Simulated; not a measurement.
# What r²SCAN and CCSD(T) cost for C2H4O

C2H4O (SMILES C[C]=[OH+]) has 7 atoms, and is taken here with a charge of +1 and with spin multiplicity 2. A run at the CCSD(T)/def2-TZVP level (117 basis functions) took 56 s, on 1 thread of an Intel Xeon at 2.5 GHz (Skylake/Cascade Lake). Every run below took under a minute.

Neighbour distances: C–O 1.21 Å, C–C 1.40 Å, O–H 1.00 Å, C–H 1.10 Å. Single points, computed with an electronic-structure code. Settings: unrestricted. Each run used 1 thread of an Intel Xeon at 2.5 GHz (Skylake/Cascade Lake).

| Method | Basis | Energy (hartree) | Wall time | Notes |
| --- | --- | --- | --- | --- |
| r²SCAN-D4 | def2-SVP (62 functions) | −153.24633 | 3.3 s | no search from other starts |
| HF | STO-3G (19 functions) | −150.66008 | 0.26 s |  |

No cost ratio is given, since the runs differ in settings.

Another geometry was used too. Neighbour distances: C–O 1.23 Å, C–C 1.44 Å, O–H 1.00 Å, C–H 1.11 Å. Single point, run with an electronic-structure code. Settings: def2-TZVP (117 functions); unrestricted. CCSD(T) (3 frozen orbitals) took 56 s on 1 thread of an Intel Xeon at 2.5 GHz (Skylake/Cascade Lake). Result: energy −153.19424 hartree, correlation energy −0.55337 hartree.

The CCSD(T)/def2-TZVP run was launched with `dft run input.yaml --threads 1 --pin off --max-ram 2610MiB --events-out events.jsonl --progress --plain --runs-dir runs`.

Each time is the wall time of a single run on a shared host, where other jobs can slow it. The program was a development build of December 2026, and later builds may differ in speed. Unless noted, its times include a search for a lower state from other starts. Results belong to these settings; their convergence is not shown here.
